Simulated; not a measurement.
# The cost of calculations on C2H10Ge2O

C2H10Ge2O (SMILES [CH3][GeH]([CH3])[O][GeH3]) has 15 atoms, and is taken here as neutral and with spin multiplicity 1. A run at the CCSD(T)/def2-SVP level (156 basis functions) finished in 54 s, on 4 threads of an Arm Neoverse V1.

Neighbour distances: Ge–O 1.78 to 1.80 Å, Ge–C 1.96 Å, Ge–H 1.54 to 1.55 Å, C–H 1.10 Å. Single points, run with an electronic-structure code. Each one ran with 4 threads of an Arm Neoverse V1.

| Method | Basis | Energy (hartree) | Correlation energy (hartree) | Wall time | Notes |
| --- | --- | --- | --- | --- | --- |
| MP2 | def2-TZVPP (329 functions) | −4308.39499 | −1.12080 | 10 s | 21 frozen orbitals |
| CCSD(T) | def2-SVP (156 functions) | −4307.57672 | −1.01806 | 54 s | 21 frozen orbitals |

No cost ratio is given, since the runs differ in settings.

Another geometry was used too. Neighbour distances: Ge–O 1.72 to 1.77 Å, Ge–C 1.97 to 1.98 Å, Ge–H 1.50 to 1.52 Å, C–H 1.09 Å. Single point, computed with an electronic-structure code. Settings: def2-SVP (156 functions); no search from other starts. r²SCAN-D4 took 2.4 s on 4 threads of an Arm Neoverse V1. Result: energy −4310.75724 hartree.

The CCSD(T)/def2-SVP run was launched with `dft run input.yaml --threads 4 --pin off --max-ram 7830MiB --events-out events.jsonl --progress --plain --runs-dir runs`.

Each time is the wall time of a single run on a shared host, where other jobs can slow it. The times of the program are those of a development build of December 2026. Unless noted, its times include a search for a lower state from other starts. Results belong to these settings; their convergence is not shown here.
